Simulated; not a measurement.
# Timings for C3H3LiN: PBE, CCSD(T) and more

C3H3LiN has 8 atoms, and is taken here with a charge of +1 and with spin multiplicity 1. A run at the CCSD(T)/def2-TZVPPD level (221 basis functions) finished in 45 s, on 4 threads of an Arm Neoverse V2. Every run below took under a minute.

Neighbour distances: C–N 1.15 Å, C–C 1.33 to 1.41 Å, Li–N 1.87 Å, C–H 1.08 Å. Single points, run with an electronic-structure code. Each one ran with 4 threads of an Arm Neoverse V2.

| Method | Basis | Energy (hartree) | Correlation energy (hartree) | HOMO–LUMO gap (eV) | Wall time | Notes |
| --- | --- | --- | --- | --- | --- | --- |
| PBE-D4 | def2-TZVPPD (221 functions) | −178.01343 | – | – | 1.4 s |  |
| revPBE-D4 | def2-TZVPPD (221 functions) | −178.21914 | – | – | 1.3 s |  |
| B97M-V | def2-TZVPPD (221 functions) | −178.27383 | – | – | 5.5 s |  |
| r²SCAN-D4 | def2-TZVPPD (221 functions) | −178.14587 | – | – | 2.6 s |  |
| HF | STO-3G (28 functions) | −174.87585 | – | – | 0.10 s |  |
| HSE06-D4 | def2-TZVPPD (221 functions) | −178.01469 | – | – | 1.7 s |  |
| PBE0-D4 | def2-TZVPPD (221 functions) | −178.02505 | – | 6.69 | 1.6 s |  |
| ωB97M-V | def2-TZVPPD (221 functions) | −178.17974 | – | – | 4.9 s |  |
| B2PLYP | def2-TZVPPD (221 functions) | −178.10753 | – | – | 3.8 s | 4 frozen orbitals |
| MP2 | def2-QZVPPD (386 functions) | −177.87043 | −0.72078 | – | 11 s | 4 frozen orbitals |
| CCSD(T) | def2-TZVPPD (221 functions) | −177.87849 | −0.73606 | – | 45 s | 4 frozen orbitals |

On like hardware and at like settings, ωB97M-V/def2-TZVPPD took about 3.6 times as long as PBE-D4/def2-TZVPPD, B2PLYP/def2-TZVPPD about 2.8 times and CCSD(T)/def2-TZVPPD about 33 times. No ratio to PBE-D4/def2-TZVPPD is drawn for MP2/def2-QZVPPD, since the runs differ in settings.

The CCSD(T)/def2-TZVPPD run was launched with `dft run in.yaml --threads 4 --pin off --events-out ev --progress --plain --max-ram 9574MiB`.

Times are wall-clock times, each measured once on a host shared with other jobs, which makes it rough. The times of the program are those of a development build of December 2026. Unless noted, its times include a search for a lower state from other starts. The results hold for the settings shown, and need not be converged.
